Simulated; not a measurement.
How long does CCSD(T) take for C2H4Si?

C2H4Si (SMILES C1=[SiH]C1) has 7 atoms, and is taken here as neutral and with spin multiplicity 1. A run at the CCSD(T)/def2-TZVPP level (160 basis functions) needed 6.5 s, on 2 threads of an Intel Xeon 6975P-C (Granite Rapids). Every run below took under ten seconds.

Neighbour distances: Si–C 1.66 to 1.85 Å, C–C 1.57 Å, Si–H 1.48 Å, C–H 1.08 to 1.09 Å. Single points, computed with an electronic-structure code. Settings: def2-TZVPP (160 functions). Each one ran with 2 threads of an Intel Xeon 6975P-C (Granite Rapids).

Method     Energy (hartree)  Correlation energy (hartree)  HOMO–LUMO gap (eV)  Wall time  Notes
PBE-D4     −367.75612        –                             –                   0.70 s
r²SCAN-D4  −367.92919        –                             –                   1.3 s
B3LYP-D4   −368.03539        –                             –                   0.95 s
PBE0-D4    −367.78722        –                             4.69                0.85 s
ωB97M-V    −367.94025        –                             –                   2.5 s
CCSD(T)    −367.38162        −0.50823                      –                   6.5 s      7 frozen orbitals

On like hardware and at like settings, ωB97M-V took about 1.9 times as long as r²SCAN-D4, and CCSD(T) about 5.0 times. No ratio to r²SCAN-D4 is drawn for B3LYP-D4 or PBE0-D4, because of a very short run.

The CCSD(T) run was launched with:
    dft run in.yaml --threads 2 --pin off --events-out ev --progress --plain --max-ram 4352MiB

Each time is the wall time of a single run on a host shared with other jobs, which makes it rough. The times of the program are those of a development build of December 2026. Unless noted, its times include a search for a lower state from other starts. Results belong to these settings; their convergence is not shown here.
